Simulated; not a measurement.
# The cost of calculations on C4H6Be

C4H6Be has 11 atoms, and is taken here as neutral and with spin multiplicity 1. A run at the r²SCAN-D4/def2-SVP level (95 basis functions) finished in 0.80 s, on 2 threads of an Intel Xeon 6975P-C (Granite Rapids). Every run below took under ten seconds.

Neighbour distances: C–C 1.46 to 1.59 Å, Be–C 1.67 to 2.10 Å, C–H 1.07 to 1.09 Å, Be–H 1.28 Å. Single points, run with an electronic-structure code. Each one ran with 2 threads of an Intel Xeon 6975P-C (Granite Rapids).
- r²SCAN-D4 (def2-SVP, 95 functions; no search from other starts): 0.80 s; energy −170.42913 hartree
- HF (STO-3G, 31 functions): 0.10 s; energy −167.41403 hartree

No ratio is drawn from the two times, since the runs differ in settings.

The r²SCAN-D4/def2-SVP run was launched with `dft run input.yaml --threads 2 --pin off --max-ram 4350MiB --events-out events.jsonl --progress --plain --runs-dir runs`.

Each time is the wall time of a single run on a host shared with other jobs, which makes it rough. The times of the program are those of a development build of December 2026. Unless noted, its times include a search for a lower state from other starts. Results belong to these settings; their convergence is not shown here.
